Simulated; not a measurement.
# How long does PBE0 take for C8H12OS?

C8H12OS has 22 atoms, and is taken here with a charge of +1 and with spin multiplicity 2. A run at the PBE0-D4/def2-TZVP level (388 basis functions) finished in 87 s, on 4 threads of an Intel Xeon 6975P-C (Granite Rapids). Every run below took under five minutes.

Neighbour distances include: S–O 1.99 Å, C–S 1.83 to 1.94 Å, C–C 1.40 to 1.41 Å, O–H 0.98 Å. Single points, computed with an electronic-structure code. Settings: def2-TZVP (388 functions); unrestricted; no search from other starts. Each one ran with 4 threads of an Intel Xeon 6975P-C (Granite Rapids).
- PBE-D4 (started from an earlier run): 28 s; energy −784.62624 hartree
- PBE0-D4: 87 s; energy −784.67869 hartree

No cost ratio is given, since the runs differ in settings.

The PBE0-D4 run was launched with `dft run in.yaml --threads 4 --pin off --events-out ev --progress --plain --max-ram 6963MiB`.

Each time is the wall time of a single run on a shared host, where other jobs can slow it. The program was a development build of December 2026, and later builds may differ in speed. The results hold for the settings shown, and need not be converged.
